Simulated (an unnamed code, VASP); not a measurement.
How long does r²SCAN take for PbS?

The system is a crystal of composition PbS. A relaxation of cell and atoms at the r²SCAN+rVV10 level (6 atoms, 6×6×2 k mesh) took 52 s in the unnamed code, on 2 threads of an Arm Neoverse V2.

Starting cell: 6 atoms, space group Fm-3m, edges of 4.173, 4.173 and 10.231 Å, angles of 90°, 90° and 120°, 25.72 Å³ per atom. Relaxation of cell and atoms, run with the unnamed code. Further output: fields on a grid. Settings: plane waves to 500 eV with PAW; a 6×6×2 k mesh; no spin polarisation. r²SCAN+rVV10 took 52 s on 2 threads of an Arm Neoverse V2. Result: relaxed volume 26.25 Å³/atom, gap 0.59 eV.

Another cell: 6 atoms, space group Fm-3m, edges of 4.173, 4.173 and 10.228 Å, angles of 90°, 90° and 120°, 25.70 Å³ per atom. Single point with forces and stress, computed with VASP 6.6.1. Settings: plane waves to 520 eV with PAW (Pb_d, S); a 6×6×2 k mesh; no spin polarisation; PBEsol. Result: gap 0.19 eV, pressure −0.1 GPa.

The r²SCAN+rVV10 run was launched with:
    dft run input.yaml --threads 2 --pin off --max-ram 2211MiB --backend cpu --events-out ev --progress --plain --runs-dir out

Each time is the wall time of a single run on a host shared with other jobs, which makes it rough. The times of the unnamed code are those of a development build of December 2026. Gaps are read on the k mesh, which can miss the band edges. Results belong to these settings; their convergence is not shown here.
